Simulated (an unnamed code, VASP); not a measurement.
# LiPtSi3 at 2 levels of theory: results, times and hardware

The system is a crystal of composition LiPtSi3. A run at the r²SCAN level (5 atoms, 7×7×7 k mesh) finished in 6.3 min in VASP, with 1 MPI rank on an AMD EPYC 7R13 (Zen 3).

Starting cell: 5 atoms, space group I4mm, edges of 4.145, 4.145 and 6.030 Å, angles of 69.9°, 69.9° and 90°, 18.11 Å³ per atom. Relaxation of cell and atoms, computed with the unnamed code. Further output: DOS, Bader charges, populations and fields on a grid. Settings: plane waves to 420 eV with PAW; a 7×7×7 k mesh; no spin polarisation; started from an earlier run; PBE. Result: relaxed volume 16.20 Å³/atom, no gap.

Another cell: 5 atoms, space group I4mm, edges of 4.107, 4.107 and 5.975 Å, angles of 69.9°, 69.9° and 90°, 17.62 Å³ per atom. Single point with forces and stress, computed with VASP 6.6.1. Settings: plane waves to 830 eV with PAW (Li_sv, Pt, Si); a 7×7×7 k mesh; no spin polarisation. r²SCAN took 6.3 min with 1 MPI rank on an AMD EPYC 7R13 (Zen 3). Result: no gap, pressure −8.9 GPa, largest force 1.497 eV/Å.

The forces show that the atoms are well away from equilibrium. The time of r²SCAN includes a first step with PBE, which took 86 s. A busy host probably lengthened the run of r²SCAN.

Each step of the r²SCAN run was launched with `mpirun -np 1 vasp_std > vasp.out`.

Times are wall-clock times, each measured once on a shared host, where other jobs can slow it. The unnamed code was a development build of December 2026. The results hold for the settings shown, and need not be converged.
